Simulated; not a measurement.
# ZrO at 13 levels of theory: results, times and hardware

ZrO has 2 atoms, and is taken here with a charge of +1 and with spin multiplicity 4, which need not be its ground state. A run at the CCSDT(Q)/def2-TZVPP level (87 basis functions) finished in 30 s, on one NVIDIA H100 GPU and 2 threads of an AMD EPYC 7R13 (Zen 3).

Neighbour distances: Zr–O 1.72 Å. Single points, run with an electronic-structure code. Settings: core potential.

| Method | Basis | Energy (hartree) | Correlation energy (hartree) | Wall time | Hardware | Notes |
| --- | --- | --- | --- | --- | --- | --- |
| BLYP | def2-QZVPP (138 functions) | −121.85956 | – | 28 s | 1 × NVIDIA H100 + 2 threads, AMD EPYC 7R13 (Zen 3) | unrestricted |
| PBE | def2-QZVPP (138 functions) | −121.82315 | – | 15 s | 1 × NVIDIA H100 + 2 threads, AMD EPYC 7R13 (Zen 3) | unrestricted |
| B97M-V | def2-QZVPP (138 functions) | −121.87940 | – | 27 s | 1 × NVIDIA H100 + 2 threads, AMD EPYC 7R13 (Zen 3) | unrestricted |
| r²SCAN | def2-QZVPP (138 functions) | −121.88216 | – | 34 s | 1 × NVIDIA H100 + 2 threads, AMD EPYC 7R13 (Zen 3) | unrestricted |
| HF | def2-QZVPP (138 functions) | −121.11045 | – | 20 s | 1 thread, AMD EPYC 7R13 (Zen 3) | unrestricted |
| B3LYP | def2-QZVPP (138 functions) | −121.90549 | – | 17 s | 1 × NVIDIA H100 + 2 threads, AMD EPYC 7R13 (Zen 3) | unrestricted |
| PBE0 | def2-QZVPP (138 functions) | −121.80180 | – | 23 s | 1 × NVIDIA H100 + 2 threads, AMD EPYC 7R13 (Zen 3) | unrestricted |
| ωB97M-V | def2-QZVPP (138 functions) | −121.78677 | – | 14 s | 1 × NVIDIA H100 + 2 threads, AMD EPYC 7R13 (Zen 3) | unrestricted |
| B2PLYP | def2-QZVPP (138 functions) | −121.69523 | – | 12 s | 1 × NVIDIA H100 + 2 threads, AMD EPYC 7R13 (Zen 3) | 5 frozen orbitals; unrestricted |
| RPA@PBE | def2-TZVPP (87 functions) | −121.49703 | −0.42416 | 26 s | 1 thread, AMD EPYC 7R13 (Zen 3) | 5 frozen orbitals; unrestricted |
| CCSD(T) | def2-QZVPP (138 functions) | −121.38104 | −0.27058 | 29 s | 1 × NVIDIA H100 + 2 threads, AMD EPYC 7R13 (Zen 3) | 5 frozen orbitals; unrestricted |
| CCSDT | def2-SVP (45 functions) | −121.18936 | −0.20451 | 29 s | 1 thread, Arm Neoverse V2 | 5 frozen orbitals; restricted open-shell |
| CCSDT(Q) | def2-TZVPP (87 functions) | −121.35829 | −0.25401 | 30 s | 1 × NVIDIA H100 + 2 threads, AMD EPYC 7R13 (Zen 3) | 5 frozen orbitals; unrestricted |

No ratio to PBE/def2-QZVPP is drawn for the higher levels, because of different hardware or settings or searches for a lower state.

The CCSDT(Q)/def2-TZVPP run was launched with `dft run in.yaml --threads 2 --pin off --events-out ev --progress --plain --max-ram 24576MiB --backend cuda --devices 0, --max-vram 18GiB`.

Each time is the wall time of a single run on a shared host, where other jobs can slow it. Other jobs may have used the GPU too. The times of the program are those of a development build of December 2026. Unless noted, its times include a search for a lower state from other starts. Results belong to these settings; their convergence is not shown here.
